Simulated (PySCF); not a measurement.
# What BHandHLYP and B3LYP cost for MnH2S2

MnH2S2 has 5 atoms, and is taken here with a charge of +1 and with spin multiplicity 7, which need not be its ground state. A run at the B3LYP-D3(BJ)/ma-def2-SVP level (89 basis functions) needed 42 s in PySCF, on 1 thread of an Intel Xeon Platinum 8375C (Ice Lake). Every run below took under five minutes.

Neighbour distances: Mn–S 2.26 Å, S–H 1.37 Å. Single points, run with PySCF 2.14.0 (with in-house routines). Settings: unrestricted; density fitting. Each one ran with 1 thread of an Intel Xeon Platinum 8375C (Ice Lake).
- B3LYP-D3(BJ) (ma-def2-SVP, 89 functions): 42 s; energy −1947.99834 hartree
- BHandHLYP (def2-TZVP, 131 functions): 77 s; energy −1948.32526 hartree

No ratio is drawn from the two times, since the runs differ in settings.

Each time is the wall time of a single run on a host shared with other jobs, which makes it rough. The results hold for the settings shown, and need not be converged.
